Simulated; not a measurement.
# CH4BeSn at 2 levels of theory: results, times and hardware

CH4BeSn has 7 atoms, and is taken here as neutral and with spin multiplicity 1. A run at the r²SCAN-D4/def2-SVP level (69 basis functions) finished in 3.6 s, on 1 thread of an AMD EPYC (Zen 3).

Neighbour distances include: Sn–C 2.05 Å, Be–Sn 2.64 Å, Be–C 1.94 Å, C–H 1.09 Å. Single points, run with an electronic-structure code. Hardware for each run: 1 thread of an AMD EPYC (Zen 3).

| Method | Basis | Energy (hartree) | Wall time | Notes |
| --- | --- | --- | --- | --- |
| r²SCAN-D4 | def2-SVP (69 functions) | −269.47744 | 3.6 s | no search from other starts; core potential |
| HF | STO-3G (41 functions) | −6017.37977 | 1.5 s |  |

No cost ratio is given, since the runs differ in settings.

The r²SCAN-D4/def2-SVP run was launched with `dft run input.yaml --threads 1 --pin off --max-ram 2610MiB --events-out events.jsonl --progress --plain --runs-dir runs`.

Times are wall-clock times, each measured once on a shared host, where other jobs can slow it. The times of the program are those of a development build of December 2026. Unless noted, its times include a search for a lower state from other starts. The results hold for the settings shown, and need not be converged.
